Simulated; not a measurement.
# Timings for C10H2O2: PBE, HSE06 and more

The system is a slab of composition C10H2O2. A run at the HSE06 level (14 atoms, 9×9×1 k mesh) finished in 4.2 min, on 2 threads of an Intel Xeon Platinum 8124M (Skylake/Cascade Lake).

Cell: 14 atoms, edges of 2.526, 2.526 and 26.144 Å, angles of 90°, 90° and 120°. Single points, run with an electronic-structure code. Settings: plane waves to 420 eV with PAW (an earlier set); no spin polarisation. Each run used 2 threads of an Intel Xeon Platinum 8124M (Skylake/Cascade Lake).

| Method | k mesh | Gap (eV) | Wall time | Notes |
| --- | --- | --- | --- | --- |
| PBE | 18×18×1 | 3.54 | 58 s | also forces |
| HSE06 | 9×9×1 | 4.77 | 4.2 min | also fields on a grid |

No ratio is drawn from the two times, since the runs differ in settings.

Another structure of this composition, at the start: 14 atoms, edges of 2.516, 2.516 and 26.110 Å, angles of 90°, 90° and 120°. Relaxation of the atoms, run with an electronic-structure code. Further output: fields on a grid. Settings: plane waves to 500 eV with PAW (an earlier set); a 15×15×1 k mesh; no spin polarisation. r²SCAN+rVV10 took 13 min on 2 threads of an AMD EPYC 7R43 (Zen 3). Result: gap 4.02 eV.

The HSE06 run was launched with `dft run input.yaml --threads 2 --pin off --max-ram 5120MiB --backend cpu --events-out ev --progress --plain --runs-dir out`.

Times are wall-clock times, each measured once on a shared host, where other jobs can slow it. The program was a development build of December 2026, and later builds may differ in speed. Gaps lie between the cell's highest filled and lowest empty level on the k mesh. The results hold for the settings shown, and need not be converged.
